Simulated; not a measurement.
What PBE and CCSD(T) cost for C2H3BeF3

C2H3BeF3 has 9 atoms, and is taken here as neutral and with spin multiplicity 1. A run at the CCSD(T)/def2-TZVPP level (216 basis functions) finished in 3.3 min, on 4 threads of an Arm Neoverse V2, building on an earlier run.

Neighbour distances: C–F 1.35 Å, Be–C 1.66 to 1.74 Å, C–H 1.10 Å. Single points, run with an electronic-structure code. Settings: no search from other starts. Each one ran with 4 threads of an Arm Neoverse V2.

Method        Basis                       Energy (hartree)  Correlation energy (hartree)  HOMO–LUMO gap (eV)  Wall time  Notes
LDA           def2-TZVP (192 functions)   −389.63276        –                             5.70                0.65 s     started from an earlier run
PBE-D4        def2-TZVP (192 functions)   −392.04899        –                             5.80                1.0 s      started from an earlier run
B97M-V        def2-TZVP (192 functions)   −392.37440        –                             6.44                4.1 s      started from an earlier run
r²SCAN-D4     def2-TZVP (192 functions)   −392.28317        –                             6.52                2.0 s      started from an earlier run
HF            STO-3G (33 functions)       −385.10656        –                             14.65               0.10 s
CAM-B3LYP-D4  def2-TZVP (192 functions)   −392.34699        –                             10.65               1.5 s      started from an earlier run
PBE0-D4       def2-TZVP (192 functions)   −392.05964        –                             8.22                1.4 s      started from an earlier run
r²SCANh-D4    def2-TZVP (192 functions)   −392.26288        –                             7.38                2.2 s      started from an earlier run
PBE-QIDH      def2-TZVP (192 functions)   −392.00793        –                             –                   2.4 s      5 frozen orbitals; started from an earlier run
MP2           def2-TZVP (192 functions)   −391.74114        −1.13721                      –                   1.4 s      5 frozen orbitals; started from an earlier run
RPA@PBE       def2-TZVP (192 functions)   −392.30556        −1.76889                      –                   2.8 s      5 frozen orbitals; started from an earlier run
CCSD(T)       def2-TZVPP (216 functions)  −391.81369        −1.20862                      –                   3.3 min    5 frozen orbitals; started from an earlier run

No ratio to PBE-D4/def2-TZVP is drawn for the higher levels, because of different settings or a start from an earlier run.

The CCSD(T)/def2-TZVPP run was launched with:
    dft run in.yaml --threads 4 --pin off --events-out ev --progress --plain --max-ram 3916MiB

Times are wall-clock times, each measured once on a host shared with other jobs, which makes it rough. The times of the program are those of a development build of December 2026. Results belong to these settings; their convergence is not shown here.
